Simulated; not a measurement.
# What HF and r²SCAN cost for C2H3FGeLi2

C2H3FGeLi2 has 9 atoms, and is taken here as neutral and with spin multiplicity 1. A run at the r²SCAN-D4/def2-SVP level (107 basis functions) took 2.3 s, on 2 threads of an Intel Xeon at 2.7 GHz. Every run below took under ten seconds.

Neighbour distances include: Ge–C 1.83 Å, Li–Ge 2.73 to 2.90 Å, C–C 1.32 Å, Li–F 1.63 Å. Single points, computed with an electronic-structure code. Each run used 2 threads of an Intel Xeon at 2.7 GHz.
- r²SCAN-D4 (def2-SVP, 107 functions; no search from other starts): 2.3 s; energy −2269.35951 hartree
- HF (STO-3G, 46 functions): 0.61 s; energy −2240.94735 hartree

No ratio is drawn from the two times, since the runs differ in settings.

The r²SCAN-D4/def2-SVP run was launched with `dft run input.yaml --threads 2 --pin off --max-ram 4350MiB --events-out events.jsonl --progress --plain --runs-dir runs`.

Times are wall-clock times, each measured once on a shared host, where other jobs can slow it. The times of the program are those of a development build of December 2026. Unless noted, its times include a search for a lower state from other starts. Results belong to these settings; their convergence is not shown here.
